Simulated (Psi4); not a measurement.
# The cost of calculations on MgSiH4O

MgSiH4O has 7 atoms, and is taken here with a charge of −1 and with spin multiplicity 2. A run at the B3LYP/def2-SVPD level (100 basis functions) finished in 26 s in Psi4, on 1 thread of an Intel Xeon 6975P-C (Granite Rapids). Every run below took under a minute.

Neighbour distances: Si–O 1.61 Å, Mg–O 1.79 Å, Si–H 1.49 Å, Mg–H 1.69 Å. Single points, computed with Psi4 1.11. Settings: def2-SVPD (100 functions); unrestricted. Each run used 1 thread of an Intel Xeon 6975P-C (Granite Rapids).
- M06-L (also forces): 55 s; energy −567.00741 hartree
- B3LYP (also forces): 26 s; energy −567.08657 hartree
- BHLYP: 21 s; energy −566.99596 hartree
- PBE0 (also forces): 27 s; energy −566.72003 hartree

No ratio to M06-L is drawn for B3LYP, BHLYP or PBE0, since the runs differ in settings. The highest filled level lies above zero in at least one run, where the extra charge is then held only by the finite basis.

The B3LYP run was launched with `psi4 --qcschema input.json -n 1 --memory 1600MB`.

Each time is the wall time of a single run on a host shared with other jobs, which makes it rough. The results hold for the settings shown, and need not be converged.
